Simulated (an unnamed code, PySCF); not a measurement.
# What r²SCAN cost for C5H2BrNO

C5H2BrNO (SMILES C#Cc1ncoc1Br) has 10 atoms, and is taken here as neutral and with spin multiplicity 1.

Neighbour distances include: C–Br 1.86 Å, C–O 1.34 to 1.35 Å, C–N 1.29 to 1.37 Å, C–C 1.20 to 1.40 Å. Single points, computed with the unnamed code. Each one ran with 4 threads of an Arm Neoverse V2.
- r²SCAN-D4 (def2-SVP, 140 functions; no search from other starts): 1.6 s; energy −2895.03281 hartree
- HF (STO-3G, 55 functions): 0.29 s; energy −2860.32939 hartree

Neighbour distances include: C–Br 1.86 Å, C–O 1.34 to 1.35 Å, C–N 1.29 to 1.37 Å, C–C 1.20 to 1.40 Å. Single point, computed with PySCF 2.14.0 (with in-house routines). Settings: def2-SVP (140 functions); density fitting; continuum solvent, water; B3LYP. Result: energy −2895.24778 hartree, HOMO–LUMO gap 5.57 eV, dipole 1.41 D.

The r²SCAN-D4/def2-SVP run was launched with `dft run input.yaml --threads 4 --pin off --max-ram 7830MiB --events-out events.jsonl --progress --plain --runs-dir runs`.

Each time is the wall time of a single run on a host shared with other jobs, which makes it rough. The times of the unnamed code are those of a development build of December 2026. Unless noted, its times include a search for a lower state from other starts. The results hold for the settings shown, and need not be converged.
